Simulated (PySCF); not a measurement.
# C5H12N2 at 2 levels of theory: results, times and hardware

C5H12N2 (SMILES NN1CCCCC1) has 19 atoms, and is taken here as neutral and with spin multiplicity 1. An NMR calculation at the PBE0/pcSseg-1 level (179 basis functions) finished in 19 s in PySCF, on 1 thread of an Arm Neoverse V2. Every run below took under a minute.

Neighbour distances include: N–N 1.42 Å, C–N 1.45 Å, C–C 1.52 to 1.53 Å, N–H 1.02 to 1.03 Å. NMR calculation with field gradients, computed with PySCF 2.14.0 (with in-house routines). Settings: pcSseg-1 (179 functions); density fitting. PBE0 took 19 s on 1 thread of an Arm Neoverse V2. Result: mean C shielding 143.6 ppm, mean H shielding 29.73 ppm, HOMO–LUMO gap 7.79 eV.

Another geometry was used too. Neighbour distances include: N–N 1.40 Å, C–N 1.45 Å, C–C 1.52 Å, N–H 1.02 to 1.03 Å. Single point, computed with PySCF 2.14.0 (with in-house routines). Settings: ma-def2-TZVP (317 functions); density fitting; continuum solvent, water. ωB97X-D3(BJ) took 29 s on 1 thread of an Arm Neoverse V1. Result: energy −307.50719 hartree, HOMO–LUMO gap 10.16 eV, dipole 2.34 D.

Each time is the wall time of a single run on a shared host, where other jobs can slow it. Results belong to these settings; their convergence is not shown here.
